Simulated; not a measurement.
# CH4ClFGe at 8 levels of theory: results, times and hardware

CH4ClFGe (SMILES F[CH2][GeH2][Cl]) has 8 atoms, and is taken here as neutral and with spin multiplicity 1. A run at the CCSD(T)/def2-TZVPP level (208 basis functions) needed 99 s, on 4 threads of an Arm Neoverse V1. Every run below took under five minutes.

Neighbour distances include: Ge–Cl 2.15 Å, Ge–C 1.97 Å, C–F 1.38 Å, Ge–H 1.53 to 1.54 Å. Single points, run with an electronic-structure code. Each one ran with 4 threads of an Arm Neoverse V1.

| Method | Basis | Energy (hartree) | Correlation energy (hartree) | HOMO–LUMO gap (eV) | Dipole (D) | Wall time | Notes |
| --- | --- | --- | --- | --- | --- | --- | --- |
| PBE-D4 | def2-TZVPP (208 functions) | −2677.00698 | – | 6.00 | 2.52 | 1.9 s | also forces |
| r²SCAN-D4 | def2-TZVPP (208 functions) | −2677.55393 | – | 6.64 | 2.64 | 4.3 s | also forces |
| B3LYP-D4 | def2-TZVPP (208 functions) | −2677.73261 | – | 7.82 | 2.67 | 3.7 s | also forces |
| PBE0-D4 | def2-TZVPP (208 functions) | −2677.10517 | – | 8.33 | – | 2.6 s |  |
| ωB97X-V | def2-TZVPP (208 functions) | −2677.35618 | – | 12.83 | – | 6.5 s |  |
| B2PLYP | def2-TZVPP (208 functions) | −2677.06785 | – | – | – | 3.9 s | 16 frozen orbitals |
| MP2 | def2-QZVPP (393 functions) | −2675.84960 | −1.18467 | – | – | 17 s | 16 frozen orbitals |
| CCSD(T) | def2-TZVPP (208 functions) | −2675.53635 | −0.93255 | – | – | 99 s | 16 frozen orbitals |

With matching settings and hardware, r²SCAN-D4/def2-TZVPP took about 2.3 times as long as PBE-D4/def2-TZVPP, and B3LYP-D4/def2-TZVPP about 1.9 times. No ratio to PBE-D4/def2-TZVPP is drawn for the other higher levels, since the runs differ in settings.

The CCSD(T)/def2-TZVPP run was launched with `dft run in.yaml --threads 4 --pin off --events-out ev --progress --plain --max-ram 10444MiB`.

Times are wall-clock times, each measured once on a host shared with other jobs, which makes it rough. The program was a development build of December 2026, and later builds may differ in speed. Unless noted, its times include a search for a lower state from other starts. Results belong to these settings; their convergence is not shown here.
